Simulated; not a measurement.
# Li5Si: results and run times by method

Li5Si has 6 atoms, and is taken here with a charge of +1 and with spin multiplicity 1. A run at the CCSD(T)/def2-TZVPP level (137 basis functions) finished in 3.0 s, on 4 threads of an Intel Xeon 6975P-C (Granite Rapids), building on an earlier run. Every run below took under ten seconds.

Neighbour distances: Li–Si 2.40 to 2.48 Å. Single points, run with an electronic-structure code. Each run used 4 threads of an Intel Xeon 6975P-C (Granite Rapids).
- PBE-D4 (def2-TZVP, 107 functions; no search from other starts; started from an earlier run): 0.45 s; energy −326.70964 hartree, HOMO–LUMO gap 1.71 eV
- r²SCAN-D4 (def2-TZVP, 107 functions; no search from other starts; started from an earlier run): 0.95 s; energy −326.91702 hartree, HOMO–LUMO gap 2.07 eV
- PBE0-D4 (def2-TZVP, 107 functions): 0.50 s; energy −326.75469 hartree, HOMO–LUMO gap 2.89 eV
- CCSD(T) (def2-TZVPP, 137 functions; 5 frozen orbitals; no search from other starts; started from an earlier run): 3.0 s; energy −326.43779 hartree, correlation energy −0.38379 hartree

No ratio to PBE-D4/def2-TZVP is drawn for r²SCAN-D4/def2-TZVP, PBE0-D4/def2-TZVP or CCSD(T)/def2-TZVPP, because of different settings or a start from an earlier run.

The CCSD(T)/def2-TZVPP run was launched with `dft run in.yaml --threads 4 --pin off --events-out ev --progress --plain --max-ram 3916MiB`.

Times are wall-clock times, each measured once on a shared host, where other jobs can slow it. The program was a development build of December 2026, and later builds may differ in speed. Unless noted, its times include a search for a lower state from other starts. Results belong to these settings; their convergence is not shown here.
